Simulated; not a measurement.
# CaNb2Te4OCl10: results and run times by method

The system is a periodic cell of composition CaNb2Te4OCl10. A run at the r²SCAN level (18 atoms, 5×4×4 k mesh) finished in 14 min, on 2 threads of an Arm Neoverse N1.

Cell: 18 atoms, space group P1, edges of 6.943, 9.154 and 9.630 Å, angles of 96.7°, 93.5° and 108.2°, 31.91 Å³ per atom. Single points with forces, stress, populations and field gradients, run with an electronic-structure code. Settings: a 5×4×4 k mesh; no spin polarisation. Each run used 2 threads of an Arm Neoverse N1.

| Method | Basis | Gap (eV) | Pressure (GPa) | Largest force (eV/Å) | Wall time |
| --- | --- | --- | --- | --- | --- |
| PBE | PAW, 420 eV | none | −0.5 | 0.334 | 7.6 min |
| r²SCAN | PAW, 500 eV | 0.03 | −1.5 | 0.557 | 14 min |

No cost ratio is given, since the runs differ in settings.

The r²SCAN run was launched with `dft run input.yaml --threads 2 --pin off --max-ram 5120MiB --backend cpu --events-out ev --progress --plain --runs-dir out`.

Each time is the wall time of a single run on a shared host, where other jobs can slow it. The times of the program are those of a development build of December 2026. Gaps are read on the k mesh, which can miss the band edges. Results belong to these settings; their convergence is not shown here.
